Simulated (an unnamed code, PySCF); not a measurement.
# What CCSD(T) cost for C2H8N2OSi

C2H8N2OSi (SMILES CC(=O)N[SiH2]N) has 14 atoms, and is taken here as neutral and with spin multiplicity 1. A run at the CCSD(T)/def2-SVP level (128 basis functions) took 30 s in the unnamed code, on 2 threads of an Intel Xeon at 2.7 GHz.

Neighbour distances include: Si–N 1.72 to 1.76 Å, C–O 1.22 Å, C–N 1.35 Å, C–C 1.51 Å. NMR calculations, run with PySCF 2.14.0 (with in-house routines). Settings: density fitting. Hardware for each run: 1 thread of an Arm Neoverse V1.

| Method | Basis | Mean C shielding (ppm) | Mean H shielding (ppm) | HOMO–LUMO gap (eV) | Notes |
| --- | --- | --- | --- | --- | --- |
| BP86 | def2-SVP (128 functions) | 100.3 | 29.09 | 5.15 |  |
| LC-ωPBE | pcSseg-1 (149 functions) | 85.4 | 29.06 | 12.87 | also field gradients and fields on a grid |
| PBE0 | pcSseg-1 (149 functions) | 85.1 | 28.93 | 7.69 | also field gradients and fields on a grid |

No ratio to BP86/def2-SVP is drawn for LC-ωPBE/pcSseg-1 or PBE0/pcSseg-1, since the runs differ in settings.

Another geometry was used too. Neighbour distances include: Si–N 1.72 to 1.78 Å, C–O 1.22 Å, C–N 1.36 Å, C–C 1.51 Å. Single points, computed with the unnamed code. Hardware for each run: 2 threads of an Intel Xeon at 2.7 GHz.

| Method | Basis | Energy (hartree) | Correlation energy (hartree) | Wall time | Notes |
| --- | --- | --- | --- | --- | --- |
| MP2 | def2-TZVPP (309 functions) | −554.40053 | −1.10482 | 14 s | 10 frozen orbitals |
| CCSD(T) | def2-SVP (128 functions) | −553.84307 | −0.96651 | 30 s | 10 frozen orbitals |

No cost ratio is given, since the runs differ in settings.

Another geometry was used too. Neighbour distances include: Si–N 1.73 to 1.75 Å, C–O 1.21 Å, C–N 1.35 Å, C–C 1.51 Å. Single point, run with the unnamed code. Settings: def2-SVP (128 functions); no search from other starts. r²SCAN-D4 took 2.7 s on 2 threads of an Intel Xeon at 2.7 GHz. Result: energy −554.85352 hartree.

The CCSD(T)/def2-SVP run was launched with `dft run input.yaml --threads 2 --pin off --max-ram 4350MiB --events-out events.jsonl --progress --plain --runs-dir runs`.

Times are wall-clock times, each measured once on a host shared with other jobs, which makes it rough. The unnamed code was a development build of December 2026, and later builds may differ in speed. Unless noted, its times include a search for a lower state from other starts. The results hold for the settings shown, and need not be converged.
